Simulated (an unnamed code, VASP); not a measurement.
Timings for Ba3Ti2O7: r²SCAN

The system is a slab of composition Ba3Ti2O7. A relaxation of the atoms at the r²SCAN level (12 atoms, 8×8×1 k mesh) needed 2.2 min in the unnamed code, on 4 threads of an Arm Neoverse V1.

Starting cell: 12 atoms, edges of 3.994, 3.994 and 21.989 Å, angles of 90°. Relaxation of the atoms, run with the unnamed code. Further output: fields on a grid. Settings: plane waves to 500 eV with PAW (an earlier set); an 8×8×1 k mesh; no spin polarisation. r²SCAN took 2.2 min on 4 threads of an Arm Neoverse V1. Result: gap 2.32 eV.

Another structure of this composition, at the start: 12 atoms, edges of 4.019, 4.019 and 22.038 Å, angles of 90°. Relaxation of the atoms, computed with VASP 6.6.1. Settings: plane waves to 520 eV with PAW (Ba_sv, O, Ti_sv); an 8×8×1 k mesh; no spin polarisation; PBE. Result: gap 1.88 eV.

The r²SCAN run was launched with:
    dft run input.yaml --threads 4 --pin off --max-ram 10240MiB --backend cpu --events-out ev --progress --plain --runs-dir out

Times are wall-clock times, each measured once on a shared host, where other jobs can slow it. The unnamed code was a development build of December 2026, and later builds may differ in speed. Gaps lie between the cell's highest filled and lowest empty level on the k mesh. Results belong to these settings; their convergence is not shown here.
